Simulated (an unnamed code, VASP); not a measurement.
# How long does HSE06 take for Al14CN16?

The system is a supercell of composition Al14CN16. A run at the HSE06 level (31 atoms, 1×1×1 shifted k mesh) needed 46 s in the unnamed code, on 8 threads of an Intel Xeon Platinum 8259CL (Cascade Lake), building on an earlier run.

Cell: 31 atoms, edges of 6.260, 6.260 and 10.035 Å, angles of 90°, 90° and 120°, 10.98 Å³ per atom. Single points with forces, run with the unnamed code. Settings: a 1×1×1 shifted k mesh; spin-polarised; total moment held. Each one ran with 8 threads of an Intel Xeon Platinum 8259CL (Cascade Lake).

| Method | Basis | Gap (eV) | Largest force (eV/Å) | Net moment (μB) | Wall time | Notes |
| --- | --- | --- | --- | --- | --- | --- |
| LDA | PAW (an earlier set), 420 eV | 0.20 | 0.510 | 2.00 | 5.7 s |  |
| PBE | PAW (an earlier set), 550 eV | 0.33 | 0.011 | 2.00 | 5.5 s |  |
| r²SCAN | PAW (an earlier set), 500 eV | 0.47 | 0.495 | 2.00 | 12 s |  |
| HSE06 | PAW (an earlier set), 420 eV | 0.98 | 0.900 | 2.00 | 46 s | started from an earlier run; also populations, field gradients and analysis of states |

No ratio to PBE is drawn for r²SCAN or HSE06, since the runs differ in settings. From LDA to HSE06 the gap goes from 0.20 to 0.98 eV. At one k point in this cell, the results of HSE06 may be off.

The cell is the same as above. Single points with forces, stress and populations, run with VASP 6.6.1. Settings: a 1×1×1 shifted k mesh; spin-polarised; symmetry off; total moment held.

| Method | Basis | Pressure (GPa) | Largest force (eV/Å) | Net moment (μB) | Hardware | Notes |
| --- | --- | --- | --- | --- | --- | --- |
| PBE | PAW (Al, C, N), 520 eV | −2.1 | 0.077 | 2.00 | 1 MPI rank, Intel Xeon Platinum 8124M (Skylake/Cascade Lake) | also fields on a grid |
| r²SCAN | PAW (Al, C, N), 580 eV | −6.5 | 0.533 | 2.00 | 1 MPI rank, Intel Xeon Platinum 8124M (Skylake/Cascade Lake) | also fields on a grid |
| HSE06 | PAW (Al, C, N), 520 eV | −7.5 | 0.886 | 2.00 | 1 MPI rank, Intel Xeon (Emerald Rapids) | PRECFOCK = Fast; also field gradients |

The HSE06 (unnamed code) run was launched with `dft run input.yaml --threads 8 --pin off --max-ram 19783MiB --backend cpu --events-out ev --progress --plain --runs-dir out`.

Times are wall-clock times, each measured once on a host shared with other jobs, which makes it rough. The times of the unnamed code are those of a development build of December 2026. With spin, its times can include a search for a lower state. Gaps lie between the cell's highest filled and lowest empty level on the k mesh. The 1×1×1 mesh is coarse, and a denser one would cost more. Results belong to these settings; their convergence is not shown here.
